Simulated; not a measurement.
# TiSiH5O4Cl: results and run times by method

TiSiH5O4Cl has 12 atoms, and is taken here as neutral and with spin multiplicity 1. A run at the CCSD(T)/def2-TZVPP level (342 basis functions) took 16 s, on one NVIDIA H100 GPU and 4 threads of an AMD EPYC 7R13 (Zen 3).

Neighbour distances include: Ti–Si 3.32 Å, Si–Cl 2.06 Å, Ti–O 1.79 to 1.82 Å, Si–O 1.62 Å. Single points, run with an electronic-structure code. Hardware for each run: one NVIDIA H100 GPU and 4 threads of an AMD EPYC 7R13 (Zen 3).

| Method | Basis | Energy (hartree) | Correlation energy (hartree) | HOMO–LUMO gap (eV) | Wall time | Notes |
| --- | --- | --- | --- | --- | --- | --- |
| LDA | def2-TZVPP (342 functions) | −1896.74727 | – | – | 2.4 s |  |
| PBE-D4 | def2-TZVPP (342 functions) | −1902.71348 | – | – | 2.5 s |  |
| B97M-V | def2-TZVPP (342 functions) | −1903.06963 | – | – | 3.6 s |  |
| r²SCAN-D4 | def2-TZVPP (342 functions) | −1903.35245 | – | – | 2.8 s |  |
| B3LYP-D4 | def2-TZVPP (342 functions) | −1903.64067 | – | – | 2.7 s |  |
| PBE0-D4 | def2-TZVPP (342 functions) | −1902.77224 | – | 7.07 | 2.8 s |  |
| ωB97M-V | def2-TZVPP (342 functions) | −1903.36891 | – | – | 4.9 s |  |
| B2PLYP | def2-TZVPP (342 functions) | −1902.96698 | – | – | 3.9 s | 19 frozen orbitals |
| MP2 | def2-QZVPP (611 functions) | −1901.58905 | −1.84412 | – | 4.9 s | 19 frozen orbitals |
| RPA@PBE | def2-TZVPP (342 functions) | −1902.19368 | −2.65291 | – | 4.3 s | 19 frozen orbitals |
| CCSD(T) | def2-TZVPP (342 functions) | −1901.49859 | −1.80534 | – | 16 s | 19 frozen orbitals |

No ratio to PBE-D4/def2-TZVPP is drawn for the higher levels, because of different settings or a GPU on a shared host.

The CCSD(T)/def2-TZVPP run was launched with `dft run in.yaml --threads 4 --pin off --events-out ev --progress --plain --max-ram 46080MiB --backend cuda --devices 0, --max-vram 37GiB`.

Each time is the wall time of a single run on a host shared with other jobs, which makes it rough. Other jobs may have used the GPU too. The program was a development build of December 2026, and later builds may differ in speed. Unless noted, its times include a search for a lower state from other starts. Results belong to these settings; their convergence is not shown here.
